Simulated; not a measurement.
# Pt5Cu at 7 levels of theory: results, times and hardware

Pt5Cu has 6 atoms, and is taken here with a charge of −1 and with spin multiplicity 1. A run at the RPA@PBE/def2-TZVPD level (263 basis functions) took 59 s, on 4 threads of an Intel Xeon 6975P-C (Granite Rapids), building on an earlier run. Every run below took under a minute.

Neighbour distances: Pt–Pt 2.48 to 2.62 Å, Pt–Cu 2.47 to 2.67 Å. Single points, computed with an electronic-structure code. Settings: def2-TZVPD (263 functions); no search from other starts; core potential; started from an earlier run. Each one ran with 4 threads of an Intel Xeon 6975P-C (Granite Rapids).

| Method | Energy (hartree) | Correlation energy (hartree) | HOMO–LUMO gap (eV) | Wall time | Notes |
| --- | --- | --- | --- | --- | --- |
| PBE-D4 | −2237.48941 | – | 0.19 | 5.0 s | also forces |
| r²SCAN-D4 | −2237.70922 | – | 0.38 | 8.0 s |  |
| B3LYP-D4 | −2237.70619 | – | 1.42 | 11 s |  |
| PBE0-D4 | −2237.14182 | – | 1.80 | 12 s |  |
| ωB97M-V | −2236.81478 | – | 5.11 | 34 s |  |
| MP2 | −2233.93260 | −2.93460 | – | 56 s | 9 frozen orbitals |
| RPA@PBE | −2234.37650 | −3.60149 | – | 59 s | 9 frozen orbitals |

No ratio to PBE-D4 is drawn for the higher levels, since the runs differ in settings.

The RPA@PBE run was launched with `dft run in.yaml --threads 4 --pin off --events-out ev --progress --plain --max-ram 4787MiB`.

Times are wall-clock times, each measured once on a host shared with other jobs, which makes it rough. The times of the program are those of a development build of December 2026. Results belong to these settings; their convergence is not shown here.
